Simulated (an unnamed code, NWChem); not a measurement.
# How long does CCSD(T) take for C2H3F3Se?

C2H3F3Se (SMILES C[Se]C(F)(F)F) has 9 atoms, and is taken here as neutral and with spin multiplicity 1. A run at the CCSD(T)/def2-TZVPP level (245 basis functions) finished in 5.6 min in the unnamed code, on 4 threads of an Arm Neoverse V2.

Neighbour distances: C–Se 1.94 to 1.95 Å, C–F 1.33 to 1.34 Å, C–H 1.09 Å. Single points, run with the unnamed code. Hardware for each run: 4 threads of an Arm Neoverse V2.

| Method | Basis | Energy (hartree) | Correlation energy (hartree) | HOMO–LUMO gap (eV) | Dipole (D) | Wall time | Notes |
| --- | --- | --- | --- | --- | --- | --- | --- |
| BLYP-D4 | def2-TZVPP (245 functions) | −2779.26101 | – | 4.42 | – | 2.0 s |  |
| revPBE-D4 | def2-TZVPP (245 functions) | −2778.96526 | – | 4.53 | – | 2.0 s |  |
| B97M-V | def2-TZVPP (245 functions) | −2778.72196 | – | 5.12 | – | 9.5 s |  |
| r²SCAN-D4 | def2-TZVPP (245 functions) | −2779.09357 | – | 4.98 | 2.15 | 5.0 s | also forces |
| BHLYP-D4 | def2-TZVPP (245 functions) | −2779.10079 | – | 8.64 | – | 3.2 s |  |
| HSE06-D4 | def2-TZVPP (245 functions) | −2778.60064 | – | 5.85 | – | 3.6 s |  |
| PBE0-D4 | def2-TZVPP (245 functions) | −2778.61397 | – | 6.63 | – | 3.2 s |  |
| B2PLYP | def2-TZVPP (245 functions) | −2778.66010 | – | – | – | 6.0 s | 14 frozen orbitals |
| MP2 | def2-QZVPP (464 functions) | −2777.61403 | −1.74819 | – | – | 24 s | 14 frozen orbitals |
| RPA@PBE | def2-TZVPP (245 functions) | −2777.77006 | −2.05087 | – | – | 5.0 s | 14 frozen orbitals |
| CCSD(T) | def2-TZVPP (245 functions) | −2777.21812 | −1.41601 | – | – | 5.6 min | 14 frozen orbitals |

On like hardware and at like settings, B2PLYP/def2-TZVPP took about 2.9 times as long as BLYP-D4/def2-TZVPP, RPA@PBE/def2-TZVPP about 2.4 times and CCSD(T)/def2-TZVPP about 160 times. No ratio to BLYP-D4/def2-TZVPP is drawn for r²SCAN-D4/def2-TZVPP or MP2/def2-QZVPP, since the runs differ in settings.

Neighbour distances: C–Se 1.94 to 1.95 Å, C–F 1.33 to 1.34 Å, C–H 1.09 Å. Single points, run with NWChem 7.3.0. Hardware for each run: 1 thread of an AMD EPYC 9R45 (Zen 5).

| Method | Basis | Energy (hartree) | Correlation energy (hartree) | HOMO–LUMO gap (eV) | Dipole (D) | Notes |
| --- | --- | --- | --- | --- | --- | --- |
| HF | def2-SVP (117 functions) | −2775.03615 | – | 13.35 | 2.61 | also forces |
| PBE0 | def2-SVP (117 functions) | −2777.85900 | – | 6.83 | 2.11 | also forces |
| CCSD(T) | 3-21G (73 functions) | −2762.85752 | −0.61842 | – | – | 14 frozen orbitals |

No ratio to HF/def2-SVP is drawn for PBE0/def2-SVP or CCSD(T)/3-21G, since the runs differ in settings.

The CCSD(T)/def2-TZVPP run was launched with `dft run in.yaml --threads 4 --pin off --events-out ev --progress --plain --max-ram 10444MiB`.

Times are wall-clock times, each measured once on a host shared with other jobs, which makes it rough. The unnamed code was a development build of December 2026, and later builds may differ in speed. Unless noted, its times include a search for a lower state from other starts. Results belong to these settings; their convergence is not shown here.
